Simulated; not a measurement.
# The cost of calculations on AlB2NH3

AlB2NH3 (SMILES [BH]B=[N][AlH2]) has 7 atoms, and is taken here as neutral and with spin multiplicity 2. A run at the r²SCAN-D4/def2-SVP level (75 basis functions) needed 5.1 s, on 1 thread of an Arm Neoverse V1.

Neighbour distances include: Al–N 1.77 Å, B–N 1.29 Å, B–B 1.53 Å, Al–H 1.55 Å. Single points, computed with an electronic-structure code. Settings: unrestricted. Each one ran with 1 thread of an Arm Neoverse V1.
- r²SCAN-D4 (def2-SVP, 75 functions; no search from other starts): 5.1 s; energy −348.36858 hartree
- HF (STO-3G, 27 functions): 0.68 s; energy −343.18337 hartree

No cost ratio is given, since the runs differ in settings. ⟨S²⟩ of the unrestricted determinant reaches 0.97, against 0.75 for a pure spin state.

The r²SCAN-D4/def2-SVP run was launched with `dft run input.yaml --threads 1 --pin off --max-ram 2610MiB --events-out events.jsonl --progress --plain --runs-dir runs`.

Each time is the wall time of a single run on a host shared with other jobs, which makes it rough. The program was a development build of December 2026, and later builds may differ in speed. Unless noted, its times include a search for a lower state from other starts. Results belong to these settings; their convergence is not shown here.
